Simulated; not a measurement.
# What PBE and MP2 cost for AlSbH2F

AlSbH2F has 5 atoms, and is taken here as neutral and with spin multiplicity 2. A run at the MP2/def2-TZVP level (130 basis functions) needed 5.4 s, on 1 thread of an Arm Neoverse V1.

Neighbour distances: Al–Sb 2.78 Å, Al–F 1.68 Å, Sb–H 1.72 to 1.73 Å. Single points, run with an electronic-structure code. Settings: def2-TZVP (130 functions); unrestricted; core potential. Each run used 1 thread of an Arm Neoverse V1.

| Method | Energy (hartree) | Correlation energy (hartree) | Wall time | Notes |
| --- | --- | --- | --- | --- |
| PBE | −583.59011 | – | 5.1 s |  |
| HF | −581.88836 | – | 4.2 s |  |
| B3LYP | −583.93438 | – | 7.2 s |  |
| ωB97M-V | −583.73829 | – | 29 s |  |
| MP2 | −582.53880 | −0.65043 | 5.4 s | 10 frozen orbitals |

No ratio to PBE is drawn for B3LYP, ωB97M-V or MP2, because of searches for a lower state.

The MP2 run was launched with `dft run run.yaml --threads 1 --pin off --max-ram 3480MiB --events-out events.jsonl --progress --plain --runs-dir runs`.

Each time is the wall time of a single run on a shared host, where other jobs can slow it. The times of the program are those of a development build of December 2026. Unless noted, its times include a search for a lower state from other starts. Results belong to these settings; their convergence is not shown here.
